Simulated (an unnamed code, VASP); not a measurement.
# YC2: results and run times by method

The system is a crystal of composition YC2. A run at the HSE06 level (3 atoms, 8×8×8 k mesh) finished in 20 s in the unnamed code, on 4 threads of an Arm Neoverse V2.

Cell: 3 atoms, space group I4/mmm, edges of 4.004 Å, angles of 126.2°, 126.2° and 79.6°, 13.47 Å³ per atom. Single points with forces and stress, computed with the unnamed code. Settings: no spin polarisation.

| Method | Basis | k mesh | Gap (eV) | Pressure (GPa) | Largest force (eV/Å) | Wall time | Hardware |
| --- | --- | --- | --- | --- | --- | --- | --- |
| PBEsol | PAW (an earlier set), 420 eV | 6×6×6 | none | 0.1 | 0.097 | 1.1 s | 2 threads, Intel Xeon at 2.3 GHz |
| r²SCAN | PAW (an earlier set), 500 eV | 16×16×16 | none | 3.4 | 0.514 | 8.8 s | 2 threads, Intel Xeon Platinum 8375C (Ice Lake) |
| HSE06 | PAW (an earlier set), 420 eV | 8×8×8 | none | 1.8 | 0.756 | 20 s | 4 threads, Arm Neoverse V2 |

No ratio to PBEsol is drawn for r²SCAN or HSE06, since the runs differ in hardware and settings.

Starting cell: 3 atoms, space group I4/mmm, edges of 4.042 Å, angles of 125.9°, 125.9° and 80.1°, 13.95 Å³ per atom. Relaxations of cell and atoms, computed with VASP 6.6.1. Settings: no spin polarisation.

| Method | Basis | k mesh | Relaxed volume (Å³/atom) | Gap (eV) |
| --- | --- | --- | --- | --- |
| PBE | PAW (C, Y_sv), 600 eV | 16×16×16 | 13.94 | none |
| r²SCAN | PAW (C, Y_sv), 660 eV | 10×10×10 | 13.91 | none |

The HSE06 run was launched with `dft run input.yaml --threads 4 --pin off --max-ram 10240MiB --backend cpu --events-out ev --progress --plain --runs-dir out`.

Each time is the wall time of a single run on a shared host, where other jobs can slow it. The unnamed code was a development build of December 2026, and later builds may differ in speed. The results hold for the settings shown, and need not be converged.
